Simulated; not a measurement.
# Timings for SiNH5: PBE, CCSD(T) and more

SiNH5 has 7 atoms, and is taken here as neutral and with spin multiplicity 1. A run at the CCSD(T)/def2-TZVPP level (143 basis functions) took 10 s, on 2 threads of an Intel Xeon Platinum 8375C (Ice Lake).

Neighbour distances: Si–N 1.59 Å, Si–H 1.48 to 1.49 Å, N–H 1.01 Å, H–H 0.75 Å. No bond of normal length joins SiNH3 and H2, which come within 3.07 Å. Single points, run with an electronic-structure code. Each run used 2 threads of an Intel Xeon Platinum 8375C (Ice Lake).

| Method | Basis | Energy (hartree) | Correlation energy (hartree) | HOMO–LUMO gap (eV) | Wall time | Notes |
| --- | --- | --- | --- | --- | --- | --- |
| LDA | def2-TZVPP (143 functions) | −345.54655 | – | – | 0.70 s |  |
| PBE-D4 | def2-TZVPP (143 functions) | −346.98992 | – | – | 1.4 s |  |
| B97M-V | def2-TZVPP (143 functions) | −347.12605 | – | – | 5.5 s |  |
| r²SCAN-D4 | def2-TZVPP (143 functions) | −347.15038 | – | – | 2.2 s |  |
| B3LYP-D4 | def2-TZVPP (143 functions) | −347.24860 | – | – | 1.7 s |  |
| PBE0-D4 | def2-TZVPP (143 functions) | −347.01725 | – | 6.05 | 1.9 s |  |
| ωB97M-V | def2-TZVPP (143 functions) | −347.15242 | – | – | 5.5 s |  |
| B2PLYP | def2-TZVPP (143 functions) | −347.04546 | – | – | 3.1 s | 6 frozen orbitals |
| MP2 | def2-QZVPP (277 functions) | −346.65201 | −0.39327 | – | 11 s | 6 frozen orbitals |
| RPA@PBE | def2-TZVPP (143 functions) | −346.86523 | −0.64940 | – | 3.5 s | 6 frozen orbitals |
| CCSD(T) | def2-TZVPP (143 functions) | −346.65657 | −0.41078 | – | 10 s | 6 frozen orbitals |

With matching settings and hardware, B2PLYP/def2-TZVPP took about 2.2 times as long as PBE-D4/def2-TZVPP, RPA@PBE/def2-TZVPP about 2.5 times and CCSD(T)/def2-TZVPP about 7.1 times. No ratio to PBE-D4/def2-TZVPP is drawn for MP2/def2-QZVPP, since the runs differ in settings.

The CCSD(T)/def2-TZVPP run was launched with `dft run in.yaml --threads 2 --pin off --events-out ev --progress --plain --max-ram 4352MiB`.

Times are wall-clock times, each measured once on a shared host, where other jobs can slow it. The program was a development build of December 2026, and later builds may differ in speed. Unless noted, its times include a search for a lower state from other starts. Results belong to these settings; their convergence is not shown here.
